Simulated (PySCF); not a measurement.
# C2N2Tl at 2 levels of theory: results, times and hardware

C2N2Tl has 5 atoms, and is taken here with a charge of +1 and with spin multiplicity 1. A run at the B3LYP level (82 basis functions) needed 7.0 s in PySCF, on 2 threads of an Intel Xeon Platinum 8259CL (Cascade Lake), building on an earlier run. Every run below took under ten seconds.

Neighbour distances: Tl–N 1.98 Å, C–N 1.19 Å. Single points with forces, run with PySCF 2.14.0. Settings: Tl def2-SVP with ECP60, N def2-SVP, C def2-SVP (82 functions); density fitting; started from an earlier run. Hardware for each run: 2 threads of an Intel Xeon Platinum 8259CL (Cascade Lake).

| Method | Energy (hartree) | HOMO–LUMO gap (eV) | Wall time |
| --- | --- | --- | --- |
| B3LYP | −357.67867 | 4.02 | 7.0 s |
| ωB97X | −357.60014 | 9.16 | 7.7 s |

No ratio is drawn from the two times, because of a start from an earlier run.

The B3LYP run was launched with `OMP_NUM_THREADS=2 python run.py`.

Each time is the wall time of a single run on a shared host, where other jobs can slow it. The results hold for the settings shown, and need not be converged.
